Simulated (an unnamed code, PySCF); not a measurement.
# How long does CCSD(T) take for C5H7BF2O?

C5H7BF2O (SMILES O=C1CCC(B(F)F)C1) has 16 atoms, and is taken here as neutral and with spin multiplicity 1. A run at the CCSD(T)/def2-SVP level (161 basis functions) needed 77 s in the unnamed code, on 4 threads of an Arm Neoverse V1.

Neighbour distances include: C–O 1.20 Å, B–F 1.32 Å, C–C 1.52 to 1.55 Å, B–C 1.56 Å. Single points, computed with the unnamed code. Each one ran with 4 threads of an Arm Neoverse V1.
- MP2 (def2-TZVPP, 377 functions; 9 frozen orbitals): 14 s; energy −493.81965 hartree, correlation energy −1.63555 hartree
- CCSD(T) (def2-SVP, 161 functions; 9 frozen orbitals): 77 s; energy −492.99962 hartree, correlation energy −1.39606 hartree

No cost ratio is given, since the runs differ in settings.

Another geometry was used too. Neighbour distances include: C–O 1.20 Å, B–F 1.32 Å, C–C 1.51 to 1.55 Å, B–C 1.58 Å. NMR calculation with field gradients and fields on a grid, computed with PySCF 2.14.0 (with in-house routines). Settings: pcSseg-1 (188 functions); density fitting; PBE0. Result: mean C shielding 115.7 ppm, mean H shielding 29.70 ppm, HOMO–LUMO gap 6.59 eV.

Another geometry was used too. Neighbour distances include: C–O 1.20 Å, B–F 1.32 Å, C–C 1.51 to 1.54 Å, B–C 1.58 Å. Single point, run with the unnamed code. Settings: def2-SVP (161 functions); no search from other starts. r²SCAN-D4 took 2.4 s on 4 threads of an Arm Neoverse V1. Result: energy −494.01450 hartree.

The CCSD(T)/def2-SVP run was launched with `dft run input.yaml --threads 4 --pin off --max-ram 7830MiB --events-out events.jsonl --progress --plain --runs-dir runs`.

Each time is the wall time of a single run on a host shared with other jobs, which makes it rough. The unnamed code was a development build of December 2026, and later builds may differ in speed. Unless noted, its times include a search for a lower state from other starts. The results hold for the settings shown, and need not be converged.
